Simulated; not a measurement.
# Timings for Ta23AsO59: PBEsol, HSE06 and more

The system is a supercell of composition Ta23AsO59. A run at the HSE06 level (83 atoms, 1×1×1 k mesh) finished in 3.2 min, on 8 threads of an Arm Neoverse V2, building on an earlier run. Every run below took under five minutes.

Cell: 83 atoms, edges of 13.272, 13.272 and 10.709 Å, angles of 90°, 90° and 50.9°, 17.63 Å³ per atom. Single points with forces, run with an electronic-structure code. Settings: no spin polarisation. Each run used 8 threads of an Arm Neoverse V2.
- PBEsol (plane waves to 420 eV with PAW (an earlier set); 2×2×2 shifted mesh; started from an earlier run; also populations and analysis of states): 93 s; gap 2.89 eV, largest force 0.251 eV/Å
- r²SCAN (plane waves to 500 eV with PAW (an earlier set); 1×1×1 mesh): 21 s; gap 3.21 eV, largest force 0.362 eV/Å
- HSE06 (plane waves to 420 eV with PAW (an earlier set); 1×1×1 mesh; started from an earlier run; also populations and analysis of states): 3.2 min; gap 4.03 eV, largest force 0.621 eV/Å

No ratio to PBEsol is drawn for r²SCAN or HSE06, since the runs differ in settings.

The HSE06 run was launched with `dft run input.yaml --threads 8 --pin off --max-ram 19783MiB --backend cpu --events-out ev --progress --plain --runs-dir out`.

Times are wall-clock times, each measured once on a host shared with other jobs, which makes it rough. The program was a development build of December 2026, and later builds may differ in speed. Gaps lie between the cell's highest filled and lowest empty level on the k mesh. Results belong to these settings; their convergence is not shown here.
